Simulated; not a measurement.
# What r²SCAN and CCSD(T) cost for C2H3Na

C2H3Na has 6 atoms, and is taken here as neutral and with spin multiplicity 1. A run at the CCSD(T)/def2-TZVPP level (136 basis functions) finished in 28 s, on 1 thread of an Arm Neoverse V1. Every run below took under a minute.

Neighbour distances: Na–C 2.91 Å, C–C 1.21 Å, Na–H 1.90 Å, C–H 1.08 Å. Single points, computed with an electronic-structure code. Each one ran with 1 thread of an Arm Neoverse V1.

| Method | Basis | Energy (hartree) | Correlation energy (hartree) | HOMO–LUMO gap (eV) | Dipole (D) | Wall time | Notes |
| --- | --- | --- | --- | --- | --- | --- | --- |
| PBE0 | def2-TZVPD (136 functions) | −240.00591 | – | 3.74 | 7.48 | 4.8 s | also forces |
| CCSD(T) | def2-TZVPP (136 functions) | −239.79025 | −0.54590 | – | – | 28 s | 3 frozen orbitals |

No ratio is drawn from the two times, since the runs differ in settings.

Another geometry was used too. Neighbour distances: Na–C 2.63 to 2.65 Å, C–C 1.19 Å, Na–H 1.57 Å, C–H 1.05 Å. Single point, run with an electronic-structure code. Settings: def2-SVP (58 functions); no search from other starts. r²SCAN-D4 took 1.6 s on 1 thread of an Arm Neoverse V1. Result: energy −239.96043 hartree.

The CCSD(T)/def2-TZVPP run was launched with `dft run input.yaml --threads 1 --pin off --max-ram 2610MiB --events-out events.jsonl --progress --plain --runs-dir runs`.

Each time is the wall time of a single run on a host shared with other jobs, which makes it rough. The program was a development build of December 2026, and later builds may differ in speed. Unless noted, its times include a search for a lower state from other starts. Results belong to these settings; their convergence is not shown here.
